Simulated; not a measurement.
Timings for HfNH: PBE, CCSD(T) and more

HfNH has 3 atoms, and is taken here as neutral and with spin multiplicity 1. A run at the CCSD(T)/def2-QZVPP level (168 basis functions) needed 5.5 s, on one NVIDIA H100 GPU and 2 threads of an AMD EPYC 7R13 (Zen 3). Every run below took under a minute.

Neighbour distances: Hf–N 1.78 Å, N–H 1.01 Å. Single points, computed with an electronic-structure code. Settings: core potential.

Method    Basis                       Energy (hartree)  Correlation energy (hartree)  Wall time  Hardware                                            Notes
LDA       def2-SVP (51 functions)     −102.69957        –                             0.81 s     1 thread, Arm Neoverse V2                           unrestricted
PBE       def2-SVP (51 functions)     −103.21835        –                             9.5 s      1 thread, Arm Neoverse V2                           unrestricted
r²SCAN    def2-SVP (51 functions)     −103.23645        –                             17 s       1 thread, Arm Neoverse V2                           unrestricted
HF        def2-SVP (51 functions)     −102.38637        –                             1.5 s      1 thread, Arm Neoverse V2                           unrestricted
B3LYP     def2-SVP (51 functions)     −103.27770        –                             2.7 s      1 thread, Arm Neoverse V2                           unrestricted
PBE0      def2-SVP (51 functions)     −103.17562        –                             4.0 s      1 thread, Arm Neoverse V2                           unrestricted
ωB97M-V   def2-SVP (51 functions)     −103.15498        –                             21 s       1 thread, Arm Neoverse V2                           unrestricted
B2PLYP    def2-SVP (51 functions)     −103.03350        –                             4.0 s      1 thread, Arm Neoverse V2                           5 frozen orbitals; unrestricted
RPA@PBE   def2-SVP (51 functions)     −102.77778        −0.41741                      12 s       1 thread, Arm Neoverse V2                           5 frozen orbitals; unrestricted
CCSD(T)   def2-SVP (51 functions)     −102.66650        −0.28016                      0.60 s     1 thread, Arm Neoverse V2                           5 frozen orbitals
CCSD(T)   def2-QZVPP (168 functions)  −102.82724        −0.35137                      5.5 s      1 × NVIDIA H100 + 2 threads, AMD EPYC 7R13 (Zen 3)  5 frozen orbitals
CCSDT(Q)  def2-SVP (51 functions)     −102.66775        −0.28140                      11 s       1 thread, Arm Neoverse V2                           5 frozen orbitals

No ratio to PBE/def2-SVP is drawn for the higher levels, because of different hardware or settings or searches for a lower state. ⟨S²⟩ of the unrestricted determinant reaches 0.46, against 0.00 for a pure spin state. CCSDT(Q)/def2-SVP lies 1.25 millihartree below CCSD(T)/def2-SVP.

The CCSD(T)/def2-QZVPP run was launched with:
    dft run in.yaml --threads 2 --pin off --events-out ev --progress --plain --max-ram 24576MiB --backend cuda --devices 0, --max-vram 18GiB

Times are wall-clock times, each measured once on a shared host, where other jobs can slow it. Other jobs may have used the GPU too. The times of the program are those of a development build of December 2026. Unless noted, its times include a search for a lower state from other starts. The results hold for the settings shown, and need not be converged.
